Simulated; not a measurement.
# Timings for Si2Cl3F: HF and r²SCAN

Si2Cl3F (SMILES F[Si][Si](Cl)(Cl)Cl) has 6 atoms, and is taken here as neutral and with spin multiplicity 3, which need not be its ground state. A run at the r²SCAN-D4/def2-SVP level (104 basis functions) took 4.5 s, on 2 threads of an AMD EPYC 7R43 (Zen 3). Every run below took under ten seconds.

Neighbour distances: Si–Cl 2.03 to 2.04 Å, Si–Si 2.27 Å, Si–F 1.65 Å. Single points, computed with an electronic-structure code. Settings: unrestricted. Hardware for each run: 2 threads of an AMD EPYC 7R43 (Zen 3).

| Method | Basis | Energy (hartree) | Wall time | Notes |
| --- | --- | --- | --- | --- |
| r²SCAN-D4 | def2-SVP (104 functions) | −2058.67854 | 4.5 s | no search from other starts |
| HF | STO-3G (50 functions) | −2033.08852 | 0.73 s |  |

No ratio is drawn from the two times, since the runs differ in settings.

The r²SCAN-D4/def2-SVP run was launched with `dft run input.yaml --threads 2 --pin off --max-ram 4350MiB --events-out events.jsonl --progress --plain --runs-dir runs`.

Each time is the wall time of a single run on a host shared with other jobs, which makes it rough. The times of the program are those of a development build of December 2026. Unless noted, its times include a search for a lower state from other starts. Results belong to these settings; their convergence is not shown here.
